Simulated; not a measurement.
# How long does PBE0 take for C6H18N4W?

C6H18N4W has 29 atoms, and is taken here as neutral and with spin multiplicity 3, which need not be its ground state. A run at the PBE0-D4/def2-TZVP level (458 basis functions) needed 9.0 s, on one NVIDIA H100 GPU and 2 threads of an AMD EPYC 7R13 (Zen 3). Every run below took under a minute.

Neighbour distances: W–N 1.69 to 1.98 Å, C–N 1.45 Å, C–H 1.10 to 1.12 Å. Single points, run with an electronic-structure code. Settings: unrestricted; no search from other starts; core potential. Each run used one NVIDIA H100 GPU and 2 threads of an AMD EPYC 7R13 (Zen 3).
- PBE-D4 (def2-TZVP, 458 functions; density fitting; started from an earlier run): 6.5 s; energy −525.17901 hartree
- r²SCAN-D4 (def2-TZVP, 458 functions; density fitting; started from an earlier run): 9.5 s; energy −525.46901 hartree
- PBE0-D4 (def2-TZVP, 458 functions; density fitting): 9.0 s; energy −525.14185 hartree
- ωB97M-V (def2-mTZVP, 280 functions; also forces): 21 s; energy −525.27682 hartree, dipole 5.83 D

No ratio to PBE-D4/def2-TZVP is drawn for r²SCAN-D4/def2-TZVP, PBE0-D4/def2-TZVP or ωB97M-V/def2-mTZVP, because of different settings or a start from an earlier run.

The PBE0-D4/def2-TZVP run was launched with `dft run in.yaml --threads 2 --pin off --events-out ev --progress --plain --max-ram 20480MiB --backend cuda --devices 0, --max-vram 18GiB`.

Times are wall-clock times, each measured once on a host shared with other jobs, which makes it rough. Other jobs may have used the GPU too. The program was a development build of December 2026, and later builds may differ in speed. Results belong to these settings; their convergence is not shown here.
